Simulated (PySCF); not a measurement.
# How long does PBE0 take for C4H4N2?

C4H4N2 (SMILES CC(C#N)C#N) has 10 atoms, and is taken here as neutral and with spin multiplicity 1. An NMR calculation at the PBE0/pcSseg-1 level (122 basis functions) finished in 6.7 s in PySCF, on 1 thread of an Arm Neoverse V2. Every run below took under a minute.

Neighbour distances: C–N 1.14 Å, C–C 1.45 to 1.54 Å, C–H 1.09 to 1.10 Å. NMR calculations, run with PySCF 2.14.0 (with in-house routines). Settings: density fitting. Hardware for each run: 1 thread of an Arm Neoverse V2.

| Method | Basis | Mean C shielding (ppm) | Mean H shielding (ppm) | HOMO–LUMO gap (eV) | Wall time | Notes |
| --- | --- | --- | --- | --- | --- | --- |
| BLYP | pcSseg-1 (122 functions) | 111.3 | 29.70 | 7.22 | 17 s | also field gradients |
| PBE0 | pcSseg-1 (122 functions) | 118.4 | 29.60 | 9.68 | 6.7 s | also field gradients |
| WP04 | def2-SVPD (152 functions) | 125.0 | 29.72 | 8.46 | 11 s | continuum solvent, chloroform |

No ratio to BLYP/pcSseg-1 is drawn for PBE0/pcSseg-1 or WP04/def2-SVPD, since the runs differ in settings.

Each time is the wall time of a single run on a shared host, where other jobs can slow it. Results belong to these settings; their convergence is not shown here.
